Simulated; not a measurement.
How long does r²SCAN take for InGeSiH4?

InGeSiH4 has 7 atoms, and is taken here with a charge of +1 and with spin multiplicity 3, which need not be its ground state. A run at the r²SCAN-D4/def2-SVP level (96 basis functions) needed 3.6 s, on 2 threads of an Intel Xeon Platinum 8488C (Sapphire Rapids). Every run below took under ten seconds.

Neighbour distances: In–Ge 2.71 Å, In–Si 3.11 Å, Ge–H 1.64 Å, Si–H 1.47 Å. Single points, run with an electronic-structure code. Settings: unrestricted. Hardware for each run: 2 threads of an Intel Xeon Platinum 8488C (Sapphire Rapids).

Method     Basis                    Energy (hartree)  Wall time  Notes
r²SCAN-D4  def2-SVP (96 functions)  −2558.39014       3.6 s      no search from other starts; core potential
HF         STO-3G (58 functions)    −8022.30979       4.8 s

No ratio is drawn from the two times, since the runs differ in settings.

The r²SCAN-D4/def2-SVP run was launched with:
    dft run input.yaml --threads 2 --pin off --max-ram 4350MiB --events-out events.jsonl --progress --plain --runs-dir runs

Times are wall-clock times, each measured once on a shared host, where other jobs can slow it. The program was a development build of December 2026, and later builds may differ in speed. Unless noted, its times include a search for a lower state from other starts. The results hold for the settings shown, and need not be converged.
